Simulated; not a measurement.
# C5H6BNO at 3 levels of theory: results, times and hardware

C5H6BNO (SMILES NC1=C(C=O)BC=C1) has 14 atoms, and is taken here as neutral and with spin multiplicity 1. A run at the CCSD(T)/def2-SVP level (142 basis functions) needed 54 s, on 2 threads of an Intel Xeon at 2.7 GHz.

Neighbour distances include: C–O 1.24 Å, C–N 1.32 Å, C–C 1.35 to 1.49 Å, B–C 1.52 to 1.62 Å. Single points, run with an electronic-structure code. Hardware for each run: 2 threads of an Intel Xeon at 2.7 GHz.

| Method | Basis | Energy (hartree) | Correlation energy (hartree) | Wall time | Notes |
| --- | --- | --- | --- | --- | --- |
| MP2 | def2-TZVPP (332 functions) | −348.24041 | −1.30412 | 19 s | 8 frozen orbitals |
| CCSD(T) | def2-SVP (142 functions) | −347.70239 | −1.15760 | 54 s | 8 frozen orbitals |

No ratio is drawn from the two times, since the runs differ in settings.

Another geometry was used too. Neighbour distances include: C–O 1.23 Å, C–N 1.32 Å, C–C 1.34 to 1.48 Å, B–C 1.52 to 1.60 Å. Single point, run with an electronic-structure code. Settings: def2-SVP (142 functions); no search from other starts. r²SCAN-D4 took 2.9 s on 2 threads of an Intel Xeon at 2.7 GHz. Result: energy −348.48627 hartree, HOMO–LUMO gap 2.07 eV.

The CCSD(T)/def2-SVP run was launched with `dft run input.yaml --threads 2 --pin off --max-ram 5220MiB --events-out events.jsonl --progress --plain --runs-dir runs`.

Each time is the wall time of a single run on a shared host, where other jobs can slow it. The program was a development build of December 2026, and later builds may differ in speed. Unless noted, its times include a search for a lower state from other starts. The results hold for the settings shown, and need not be converged.
